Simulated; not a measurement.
Timings for Sn2S3: PBE, CCSD(T) and more

Sn2S3 has 5 atoms, and is taken here as neutral and with spin multiplicity 1. A run at the CCSD(T)/def2-TZVP level (211 basis functions) took 3.1 min, on 4 threads of an Arm Neoverse V1, building on an earlier run. Every run below took under five minutes.

Neighbour distances: Sn–Sn 3.43 Å, Sn–S 2.48 to 2.69 Å, S–S 2.15 Å. Single points, computed with an electronic-structure code. Settings: no search from other starts. Hardware for each run: 4 threads of an Arm Neoverse V1.

Method        Basis                      Energy (hartree)  Correlation energy (hartree)  HOMO–LUMO gap (eV)  Dipole (D)  Wall time  Notes
PBE           STO-3G (81 functions)      −13110.36491      –                             –                   0.68        1.6 s      also forces
r²SCAN-D4     def2-TZVP (211 functions)  −1623.48515       –                             3.26                –           9.0 s      core potential; started from an earlier run
HF            STO-3G (81 functions)      −13106.21862      –                             9.47                –           1.1 s
CAM-B3LYP-D4  def2-TZVP (211 functions)  −1623.38746       –                             6.67                –           6.5 s      core potential; started from an earlier run
PBE0-D4       def2-TZVP (211 functions)  −1623.00761       –                             4.63                –           6.5 s      core potential; started from an earlier run
r²SCAN0-D4    def2-TZVP (211 functions)  −1623.40627       –                             4.83                –           10 s       core potential; started from an earlier run
RPA@PBE       def2-TZVP (211 functions)  −1621.06763       −1.66429                      –                   –           8.5 s      23 frozen orbitals; core potential; started from an earlier run
CCSD(T)       def2-TZVP (211 functions)  −1620.67697       −1.19152                      –                   –           3.1 min    23 frozen orbitals; core potential; started from an earlier run

No ratio to PBE/STO-3G is drawn for the higher levels, since the runs differ in settings.

The CCSD(T)/def2-TZVP run was launched with:
    dft run in.yaml --threads 4 --pin off --events-out ev --progress --plain --max-ram 4787MiB

Each time is the wall time of a single run on a shared host, where other jobs can slow it. The program was a development build of December 2026, and later builds may differ in speed. The results hold for the settings shown, and need not be converged.
